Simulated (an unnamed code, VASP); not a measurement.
Timings for CaO: PBE, G₀W₀@PBE and more

The system is a crystal of composition CaO. A run at the G₀W₀@PBE level (4 atoms, 6×6×4 k mesh) finished in 26 min in the unnamed code, on 2 threads of an Arm Neoverse V1.

Cell: 4 atoms, space group P6_3/mmc, edges of 3.981, 3.981 and 4.770 Å, angles of 90°, 90° and 120°, 16.37 Å³ per atom. Single points, run with the unnamed code. Settings: a 6×6×4 k mesh; no spin polarisation.

Method      Basis        Gap (eV)  Pressure (GPa)  Wall time  Hardware                                            Notes
PBE         PAW, 420 eV  3.21      1.8             1.4 s      4 threads, Arm Neoverse N1                          also forces, stress and fields on a grid
r²SCAN      PAW, 500 eV  3.63      0.0             3.0 s      2 threads, Arm Neoverse V1                          also forces and stress
HSE06       PAW, 420 eV  4.58      0.2             22 s       4 threads, Arm Neoverse V2                          also forces, stress and bands on a path
PBE0        PAW, 420 eV  5.28      0.1             1.8 min    2 threads, Arm Neoverse N1                          also forces, stress and bands on a path
G₀W₀@HSE06  PAW, 420 eV  5.27      –               8.7 min    2 threads, Arm Neoverse V1                          246 empty bands; screening to 140 eV; contour deformation
G₀W₀@LDA    PAW, 420 eV  4.65      –               5.9 min    2 threads, Arm Neoverse V1                          246 empty bands; screening to 140 eV; contour deformation
G₀W₀@PBE    PAW, 420 eV  4.69      –               26 min     2 threads, Arm Neoverse V1                          452 empty bands; screening to 210 eV; contour deformation
G₀W₀@PBE    PAW, 420 eV  4.75      –               42 s       1 × NVIDIA H100 + 2 threads, AMD EPYC 7R13 (Zen 3)  696 empty bands; screening to 260 eV; contour deformation

No ratio to PBE is drawn for the higher levels, since the runs differ in hardware and settings. The gap is 1.37 eV wider with HSE06 than with PBE. The 5.27 eV of G₀W₀@HSE06 is a quasiparticle gap; its starting point has 4.58 eV.

Starting cell: 4 atoms, space group P6_3/mmc, edges of 4.004, 4.004 and 4.809 Å, angles of 90°, 90° and 120°, 16.69 Å³ per atom. Relaxations of cell and atoms, run with VASP 6.6.1. Settings: plane waves to 600 eV with PAW (Ca_sv, O); a 6×6×6 k mesh; no spin polarisation.

Method  Relaxed volume (Å³/atom)  Gap (eV)
LDA     15.58                     3.19
r²SCAN  16.52                     3.58

The cell relaxes to 16.52 Å³ per atom with r²SCAN, against 15.58 with LDA.

Starting cell: 4 atoms, space group P6_3/mmc, edges of 3.981, 3.981 and 4.770 Å, angles of 90°, 90° and 120°, 16.37 Å³ per atom. Relaxation of cell and atoms, computed with the unnamed code. Further output: fields on a grid. Settings: plane waves to 420 eV with PAW; a 6×6×4 k mesh; no spin polarisation. HSE06 took 2.6 min on 2 threads of an Arm Neoverse N1. Result: relaxed volume 16.40 Å³/atom, gap 4.57 eV.

The G₀W₀@PBE (CPU) run was launched with:
    dft run input.yaml --threads 2 --pin off --max-ram 3686MiB --backend cpu --events-out ev --progress --plain --runs-dir out

Each time is the wall time of a single run on a host shared with other jobs, which makes it rough. Other jobs may have used the GPU too. The times of the unnamed code are those of a development build of December 2026. Gaps are read on the k mesh, which can miss the band edges. The results hold for the settings shown, and need not be converged.
